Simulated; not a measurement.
How long does CCSD(T) take for C4H11BrSi?

C4H11BrSi (SMILES CCC(Br)C[SiH3]) has 17 atoms, and is taken here as neutral and with spin multiplicity 1. A run at the CCSD(T)/def2-SVP level (161 basis functions) needed 51 s, on 4 threads of an Arm Neoverse V2.

Neighbour distances include: C–Br 2.01 Å, Si–C 1.90 Å, C–C 1.52 to 1.53 Å, Si–H 1.49 Å. Single points, computed with an electronic-structure code. Hardware for each run: 4 threads of an Arm Neoverse V2.

Method   Basis                       Energy (hartree)  Correlation energy (hartree)  Wall time  Notes
MP2      def2-TZVPP (368 functions)  −3020.40857       −1.11217                      11 s       18 frozen orbitals
CCSD(T)  def2-SVP (161 functions)    −3019.72516       −1.01707                      51 s       18 frozen orbitals

No ratio is drawn from the two times, since the runs differ in settings.

Another geometry was used too. Neighbour distances include: C–Br 1.99 Å, Si–C 1.91 Å, C–C 1.51 to 1.52 Å, Si–H 1.46 Å. Single point, computed with an electronic-structure code. Settings: def2-SVP (161 functions); no search from other starts. r²SCAN-D4 took 2.3 s on 4 threads of an Arm Neoverse V2. Result: energy −3022.04473 hartree.

The CCSD(T)/def2-SVP run was launched with:
    dft run input.yaml --threads 4 --pin off --max-ram 7830MiB --events-out events.jsonl --progress --plain --runs-dir runs

Times are wall-clock times, each measured once on a host shared with other jobs, which makes it rough. The times of the program are those of a development build of December 2026. Unless noted, its times include a search for a lower state from other starts. The results hold for the settings shown, and need not be converged.
